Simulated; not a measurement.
# W12CuSi24 at 3 levels of theory: results, times and hardware

The system is a supercell of composition W12CuSi24. A run at the r²SCAN level (37 atoms, 3×3×2 k mesh) finished in 19 s, on 8 threads of an Intel Xeon 6975P-C (Granite Rapids). Every run below took under a minute.

Cell: 37 atoms, edges of 9.097, 9.097 and 13.646 Å, angles of 138.4°, 138.4° and 60.3°, 13.30 Å³ per atom. Single points with forces, computed with an electronic-structure code. Settings: a 3×3×2 k mesh; no spin polarisation. Each run used 8 threads of an Intel Xeon 6975P-C (Granite Rapids).

| Method | Basis | Gap (eV) | Largest force (eV/Å) | Wall time |
| --- | --- | --- | --- | --- |
| LDA | PAW (an earlier set), 420 eV | none | 0.146 | 8.6 s |
| PBEsol | PAW (an earlier set), 420 eV | none | 0.087 | 8.1 s |
| r²SCAN | PAW (an earlier set), 500 eV | none | 0.138 | 19 s |

No ratio to LDA is drawn for r²SCAN, since the runs differ in settings.

The r²SCAN run was launched with `dft run input.yaml --threads 8 --pin off --max-ram 19783MiB --backend cpu --events-out ev --progress --plain --runs-dir out`.

Times are wall-clock times, each measured once on a shared host, where other jobs can slow it. The times of the program are those of a development build of December 2026. The 3×3×2 mesh is coarse, and a denser one would cost more. Results belong to these settings; their convergence is not shown here.
